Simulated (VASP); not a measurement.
# Pa2N3 at 3 levels of theory: results, times and hardware

The system is a crystal of composition Pa2N3. A run at the r²SCAN level (5 atoms, 8×8×6 k mesh) took 19 min in VASP, with 1 MPI rank on an Intel Xeon.

Cell: 5 atoms, space group P-3m1, edges of 3.812, 3.812 and 6.186 Å, angles of 90°, 90° and 120°, 15.57 Å³ per atom. Single points with forces, stress and populations, run with VASP 6.6.1. Settings: an 8×8×6 k mesh; spin-polarised. Each one ran with 1 MPI rank on an Intel Xeon.

| Method | Basis | Gap (eV) | Pressure (GPa) | Largest force (eV/Å) | Net moment (μB) | Wall time |
| --- | --- | --- | --- | --- | --- | --- |
| PBE | PAW (N, Pa), 600 eV | none | −12.3 | 0.010 | 0.61 | 7.9 min |
| PBEsol | PAW (N, Pa), 600 eV | none | −18.1 | 0.118 | 0.27 | 6.8 min |
| r²SCAN | PAW (N, Pa), 800 eV | none | −13.3 | 0.209 | 0.96 | 19 min |

No ratio to PBE is drawn for r²SCAN, since the runs differ in settings. The time of r²SCAN includes a first step with PBE, which took 5.6 min.

Each step of the r²SCAN run was launched with `mpirun -np 1 vasp_std > vasp.out`.

Each time is the wall time of a single run on a host shared with other jobs, which makes it rough. Results belong to these settings; their convergence is not shown here.
